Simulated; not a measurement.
# C3H10O4Si at 10 levels of theory: results, times and hardware

C3H10O4Si has 18 atoms, and is taken here as neutral and with spin multiplicity 1. A run at the CCSD(T)/def2-SVP level (154 basis functions) took 46 s, on 8 threads of an AMD EPYC 7R43 (Zen 3). Every run below took under five minutes.

Neighbour distances: Si–O 1.62 to 1.67 Å, C–C 1.41 to 1.48 Å, O–H 0.96 Å, C–H 1.09 to 1.30 Å. No bond of normal length joins SiH3O4 and C3H7, which come within 1.35 Å. The geometry comes from a search for a transition state. Single points, run with an electronic-structure code.

| Method | Basis | Energy (hartree) | Dipole (D) | Wall time | Hardware | Notes |
| --- | --- | --- | --- | --- | --- | --- |
| LDA | def2-TZVPP | −706.63032 | 2.58 | 3.8 s | 8 threads, AMD EPYC 7R43 (Zen 3) | also forces |
| PBE-D4 | def2-TZVPP | −710.42983 | 2.62 | 4.4 s | 8 threads, AMD EPYC 7R43 (Zen 3) | also forces |
| B97M-V | def2-TZVPP | −710.88344 | 2.92 | 14 s | 8 threads, AMD EPYC 7R43 (Zen 3) | also forces |
| r²SCAN-D4 | def2-TZVPP | −710.81142 | 2.80 | 6.7 s | 8 threads, AMD EPYC 7R43 (Zen 3) | also forces |
| B3LYP-D4 | def2-TZVPP | −711.09794 | 2.94 | 11 s | 8 threads, AMD EPYC 7R43 (Zen 3) | also forces |
| PBE0-D4 | def2-TZVPP | −710.46602 | 2.96 | 12 s | 8 threads, AMD EPYC 7R43 (Zen 3) | also forces |
| ωB97M-V | def2-TZVPP | −710.87540 | 3.11 | 19 s | 8 threads, AMD EPYC 7R43 (Zen 3) | also forces |
| PBE-QIDH | def2-TZVPP | −710.31630 | – | 15 s | 8 threads, AMD EPYC 7R43 (Zen 3) |  |
| MP2 | def2-TZVPP | −709.72871 | – | 9.9 s | 8 threads, AMD EPYC 7R43 (Zen 3) |  |
| CCSD(T) | def2-SVP (154 functions) | −708.84637 | – | 46 s | 8 threads, AMD EPYC 7R43 (Zen 3) |  |
| CCSD(T) | def2-TZVP | −709.79536 | – | 2.6 min | 8 threads, Intel Xeon 6975P-C (Granite Rapids) |  |

At the same numerical settings on the same kind of machine, r²SCAN-D4/def2-TZVPP took about 1.5 times as long as PBE-D4/def2-TZVPP, and ωB97M-V/def2-TZVPP about 4.2 times. No ratio to PBE-D4/def2-TZVPP is drawn for some of the others, since the runs differ in hardware or settings.

Neighbour distances at the start: Si–O 1.60 to 1.65 Å, C–C 1.49 to 1.50 Å, O–H 0.95 to 0.96 Å, C–H 0.94 to 1.10 Å. No bond of normal length joins SiH3O4 and C3H7, which come within 1.72 Å. Geometry optimisation, computed with an electronic-structure code. Settings: def2-TZVP. PBE0-D4 took 37 s on one NVIDIA H100 GPU and 2 threads of an AMD EPYC 7R13 (Zen 3). Result: energy −710.56168 hartree, dipole 0.42 D.

The CCSD(T)/def2-SVP run was launched with `dft run input.yaml --threads 8 --pin off --max-ram 18432MiB --backend cpu --events-out ev --progress --plain --runs-dir out`.

Times are wall-clock times, each measured once on a shared host, where other jobs can slow it. Other jobs may have used the GPU too. The times of the program are those of a development build of December 2026. Unless noted, its times include a search for a lower state from other starts. The results hold for the settings shown, and need not be converged.
